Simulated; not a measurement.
# How long does CCSD(T) take for C5H5Cl2FO?

C5H5Cl2FO (SMILES FC1OC=CCC1(Cl)Cl) has 14 atoms, and is taken here as neutral and with spin multiplicity 1. A run at the CCSD(T)/def2-SVP level (159 basis functions) finished in 59 s, on 4 threads of an Arm Neoverse V1. Every run below took under five minutes.

Neighbour distances include: C–Cl 1.80 to 1.81 Å, C–F 1.37 Å, C–O 1.37 to 1.39 Å, C–C 1.34 to 1.55 Å. Single points, run with an electronic-structure code. Each one ran with 4 threads of an Arm Neoverse V1.

| Method | Basis | Energy (hartree) | Correlation energy (hartree) | Wall time | Notes |
| --- | --- | --- | --- | --- | --- |
| MP2 | def2-TZVPP (371 functions) | −1287.35892 | −1.66895 | 15 s | 17 frozen orbitals |
| CCSD(T) | def2-SVP (159 functions) | −1286.35261 | −1.40714 | 59 s | 17 frozen orbitals |

No ratio is drawn from the two times, since the runs differ in settings.

Another geometry was used too. Neighbour distances include: C–Cl 1.78 Å, C–F 1.36 Å, C–O 1.36 to 1.39 Å, C–C 1.32 to 1.54 Å. Single point, run with an electronic-structure code. Settings: def2-SVP (159 functions); no search from other starts. r²SCAN-D4 took 2.5 s on 4 threads of an Arm Neoverse V1. Result: energy −1288.17108 hartree.

The CCSD(T)/def2-SVP run was launched with `dft run input.yaml --threads 4 --pin off --max-ram 7830MiB --events-out events.jsonl --progress --plain --runs-dir runs`.

Times are wall-clock times, each measured once on a shared host, where other jobs can slow it. The times of the program are those of a development build of December 2026. Unless noted, its times include a search for a lower state from other starts. The results hold for the settings shown, and need not be converged.
